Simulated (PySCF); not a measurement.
# C5H14P2S at 2 levels of theory: results, times and hardware

C5H14P2S (SMILES CCP(P)(=S)C(C)C) has 22 atoms, and is taken here as neutral and with spin multiplicity 1. An NMR calculation at the PBE0/pcSseg-1 level (227 basis functions) took 67 s in PySCF, on 1 thread of an Intel Xeon Platinum 8259CL (Cascade Lake).

Neighbour distances include: P–S 1.95 Å, P–P 2.23 Å, C–P 1.84 to 1.85 Å, C–C 1.52 Å. NMR calculations, run with PySCF 2.14.0 (with in-house routines). Settings: pcSseg-1 (227 functions); density fitting. Each run used 1 thread of an Intel Xeon Platinum 8259CL (Cascade Lake).
- CAM-B3LYP: 86 s; mean C shielding 161.2 ppm, mean H shielding 29.90 ppm, HOMO–LUMO gap 8.06 eV
- PBE0 (continuum solvent, methanol): 67 s; mean C shielding 163.2 ppm, mean H shielding 29.68 ppm, HOMO–LUMO gap 6.22 eV

No ratio is drawn from the two times, since the runs differ in settings.

Each time is the wall time of a single run on a shared host, where other jobs can slow it. The results hold for the settings shown, and need not be converged.
